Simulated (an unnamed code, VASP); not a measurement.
# How long does G₀W₀@PBE take for B2SbP?

The system is a crystal of composition B2SbP. A run at the G₀W₀@PBE level (4 atoms, 4×4×4 k mesh) took 9.4 min in the unnamed code, on 2 threads of an Arm Neoverse V1.

Cell: 4 atoms, space group R3m, edges of 6.029 Å, angles of 33.4°, 14.81 Å³ per atom. Single points, run with the unnamed code. Settings: no spin polarisation.

| Method | Basis | k mesh | Gap (eV) | Pressure (GPa) | Largest force (eV/Å) | Wall time | Hardware | Notes |
| --- | --- | --- | --- | --- | --- | --- | --- | --- |
| PBE | PAW, 420 eV | 8×8×8 | 0.45 | 1.3 | 0.085 | 6.8 s | 2 threads, Arm Neoverse V1 | also forces, stress and bands on a path |
| r²SCAN | PAW, 500 eV | 8×8×8 | 0.56 | 0.0 | 0.002 | 13 s | 2 threads, Arm Neoverse V1 | also forces, stress and bands on a path |
| HSE06 | PAW, 420 eV | 4×4×4 | 1.04 | −1.3 | 0.076 | 13 s | 4 threads, Arm Neoverse V1 | also forces and stress |
| PBE0 | PAW, 420 eV | 6×6×6 | 1.68 | −1.6 | 0.082 | 3.1 min | 2 threads, Arm Neoverse V1 | also forces, stress, bands on a path and fields on a grid |
| G₀W₀@HSE06 | PAW, 420 eV | 4×4×4 | 1.13 | – | – | 4.1 min | 2 threads, Arm Neoverse V1 | 222 empty bands; screening to 140 eV; contour deformation |
| G₀W₀@LDA | PAW, 420 eV | 4×4×4 | 0.90 | – | – | 2.4 min | 2 threads, Arm Neoverse V1 | 222 empty bands; screening to 140 eV; contour deformation |
| G₀W₀@PBE | PAW, 420 eV | 4×4×4 | 0.96 | – | – | 9.4 min | 2 threads, Arm Neoverse V1 | 409 empty bands; screening to 210 eV; contour deformation |

No ratio to PBE is drawn for the higher levels, since the runs differ in hardware or settings. The 1.13 eV of G₀W₀@HSE06 is a quasiparticle gap; its starting point has 1.04 eV.

The cell is the same as above. Single points, computed with VASP 6.6.1. Settings: a 4×4×4 k mesh; no spin polarisation.

| Method | Basis | Gap (eV) | Pressure (GPa) | Largest force (eV/Å) | Notes |
| --- | --- | --- | --- | --- | --- |
| PBE | PAW (B, P, Sb), 500 eV | 0.46 | 1.9 | 0.192 | also forces and stress |
| r²SCAN | PAW (B, P, Sb), 550 eV | 0.59 | 0.4 | 0.125 | also forces and stress |
| HSE06 | PAW (B, P, Sb), 420 eV | 1.06 | −1.8 | 0.081 | also forces and stress |
| G₀W₀@PBE | PAW (B_GW, P_GW, Sb_d_GW), 500 eV | 0.91 | – | – | 235 bands; screening to 140 eV; PRECFOCK = Fast |

The 0.91 eV of G₀W₀@PBE is a quasiparticle gap; its starting point has 0.47 eV.

Starting cell: 8 atoms, space group R3m, edges of 11.576 Å, angles of 17.3°, 14.99 Å³ per atom. Relaxation of cell and atoms, computed with the unnamed code. Further output: fields on a grid. Settings: plane waves to 500 eV with PAW; an 8×8×8 k mesh; no spin polarisation. r²SCAN took 64 s on 4 threads of an Arm Neoverse V2. Result: relaxed volume 14.84 Å³/atom, gap 0.47 eV.

The G₀W₀@PBE (unnamed code) run was launched with `dft run input.yaml --threads 2 --pin off --max-ram 3686MiB --backend cpu --events-out ev --progress --plain --runs-dir out`.

Times are wall-clock times, each measured once on a shared host, where other jobs can slow it. The unnamed code was a development build of December 2026, and later builds may differ in speed. Gaps are read on the k mesh, which can miss the band edges. The results hold for the settings shown, and need not be converged.
